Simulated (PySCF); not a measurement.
# What BP86 and PBE0 cost for C4H12OSi

C4H12OSi (SMILES CO[SiH2]C(C)C) has 18 atoms, and is taken here as neutral and with spin multiplicity 1. A TDDFT calculation at the PBE0/def2-SVPD level (223 basis functions) needed 24 s in PySCF, on 1 thread of an Intel Xeon 6975P-C (Granite Rapids). Every run below took under a minute.

Neighbour distances include: Si–O 1.62 Å, Si–C 1.90 Å, C–O 1.39 Å, C–C 1.53 Å. TDDFT calculations with polarisability, run with PySCF 2.14.0 (with in-house routines). Settings: def2-SVPD (223 functions); density fitting. Hardware for each run: 1 thread of an Intel Xeon 6975P-C (Granite Rapids).
- BP86 (1 singlet and 5 triplets): 26 s; lowest singlet excitation 6.40 eV, HOMO–LUMO gap 6.36 eV
- PBE0 (6 singlets and 2 triplets): 24 s; lowest singlet excitation 7.10 eV, HOMO–LUMO gap 8.40 eV

No cost ratio is given, since the runs differ in settings.

Each time is the wall time of a single run on a shared host, where other jobs can slow it. The results hold for the settings shown, and need not be converged.
